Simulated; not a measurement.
# Timings for WIn31P32: r²SCAN and HSE06

The system is a supercell of composition WIn31P32 with a charge of −1 per cell. A run at the HSE06 level (64 atoms, 1×1×1 shifted k mesh) finished in 28 s, on one NVIDIA GB200 GPU and 8 threads of an Arm Neoverse V2. Every run below took under a minute.

Cell: 64 atoms, edges of 11.756 Å, angles of 90°, 25.39 Å³ per atom. Single points with forces, populations and analysis of states, run with an electronic-structure code. Settings: a 1×1×1 shifted k mesh; no spin polarisation; symmetry off. Hardware for each run: one NVIDIA GB200 GPU and 8 threads of an Arm Neoverse V2.

| Method | Basis | Gap (eV) | Largest force (eV/Å) | Wall time |
| --- | --- | --- | --- | --- |
| r²SCAN | PAW, 500 eV | 0.59 | 0.274 | 4.9 s |
| HSE06 | PAW, 420 eV | 0.97 | 0.435 | 28 s |

No ratio is drawn from the two times, since the runs differ in settings.

The HSE06 run was launched with `dft run in.yaml --threads 8 --pin off --max-ram 118750MiB --runs-dir r --events-out ev --progress --plain --backend cuda --devices 0, --max-vram 170GiB`.

Each time is the wall time of a single run on a shared host, where other jobs can slow it. Other jobs may have used the GPU too. The program was a development build of December 2026, and later builds may differ in speed. Gaps lie between the cell's highest filled and lowest empty level on the k mesh. The results hold for the settings shown, and need not be converged.
